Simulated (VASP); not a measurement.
What PBEsol and r²SCAN cost for Ag

The system is a periodic cell of composition Ag. A run at the r²SCAN level (1 atom, 1×1×1 k mesh) took 17 min in VASP, with 1 MPI rank on an Intel Xeon.

Cell: 1 atom, edges of 15.000, 15.500 and 16.000 Å, angles of 90°. Single points with populations, computed with VASP 6.6.1. Settings: a 1×1×1 k mesh; spin-polarised; symmetry off.

Method  Basis             Gap (eV)  Net moment (μB)  Wall time  Hardware                                                 Notes
PBEsol  PAW (Ag), 400 eV  0.87      1.00             9.8 min    1 MPI rank, Intel Xeon Platinum 8481C (Sapphire Rapids)  also fields on a grid
RPBE    PAW (Ag), 400 eV  0.73      1.00             6.6 min    1 MPI rank, Intel Xeon Platinum 8481C (Sapphire Rapids)  also fields on a grid
r²SCAN  PAW (Ag), 440 eV  1.48      1.00             17 min     1 MPI rank, Intel Xeon

No ratio to PBEsol is drawn for r²SCAN, since the runs differ in hardware and settings. The time of r²SCAN includes a first step with PBE, which took 5.6 min.

Each step of the r²SCAN run was launched with:
    mpirun -np 1 vasp_gam > vasp.out

Each time is the wall time of a single run on a host shared with other jobs, which makes it rough. Gaps lie between the cell's highest filled and lowest empty level on the k mesh. Results belong to these settings; their convergence is not shown here.
